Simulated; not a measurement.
Timings for In2H6O6: PBE, PBE0 and more

In2H6O6 has 14 atoms, and is taken here with a charge of −1 and with spin multiplicity 2. A run at the PBE0-D4/def2-SVP level (166 basis functions) finished in 6.0 s, on 4 threads of an AMD EPYC 9R45 (Zen 5). Every run below took under a minute.

Neighbour distances include: In–In 3.36 Å, In–O 2.00 to 2.37 Å, O–O 1.41 to 1.43 Å, In–H 1.69 to 1.70 Å. Single points, computed with an electronic-structure code. Settings: def2-SVP (166 functions); unrestricted; no search from other starts; core potential. Hardware for each run: 4 threads of an AMD EPYC 9R45 (Zen 5).

Method   Energy (hartree)  Wall time  Notes
PBE-D4   −834.31686        2.0 s      started from an earlier run
PBE0-D4  −834.28042        6.0 s
ωB97X-V  −834.54293        12 s       started from an earlier run

No ratio to PBE-D4 is drawn for PBE0-D4 or ωB97X-V, because of different settings or a start from an earlier run. The highest filled level lies above zero in at least one run, where the extra charge is then held only by the finite basis.

The PBE0-D4 run was launched with:
    dft run in.yaml --threads 4 --pin off --events-out ev --progress --plain --max-ram 4787MiB

Each time is the wall time of a single run on a shared host, where other jobs can slow it. The times of the program are those of a development build of December 2026. Results belong to these settings; their convergence is not shown here.
